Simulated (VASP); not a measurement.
VW11S24 at 2 levels of theory: results, times and hardware

The system is a supercell of composition VW11S24 with a charge of +1 per cell. A run at the r²SCAN level (36 atoms, 4×3×2 k mesh) needed 10 min in VASP, on one NVIDIA H100 GPU and 1 MPI rank on an Intel Xeon Platinum 8481C (Sapphire Rapids).

Cell: 36 atoms, edges of 6.360, 9.540 and 12.500 Å, angles of 90°, 90° and 120°, 18.24 Å³ per atom. Single points with forces and stress, computed with VASP 6.6.1. Settings: plane waves to 520 eV with PAW (S, V_sv, W_sv); a 4×3×2 k mesh; no spin polarisation. Hardware for each run: one NVIDIA H100 GPU and 1 MPI rank on an Intel Xeon Platinum 8481C (Sapphire Rapids).

Method  Gap (eV)  Largest force (eV/Å)  Wall time  Notes
PBE     none      0.019                 3.0 min
r²SCAN  none      0.237                 10 min     also field gradients

No ratio is drawn from the two times, since the runs differ in settings. The time of r²SCAN includes a first step with PBE, which took 2.8 min.

Each step of the r²SCAN run was launched with:
    mpirun -np 1 vasp_std > vasp.out

Each time is the wall time of a single run on a shared host, where other jobs can slow it. Results belong to these settings; their convergence is not shown here.
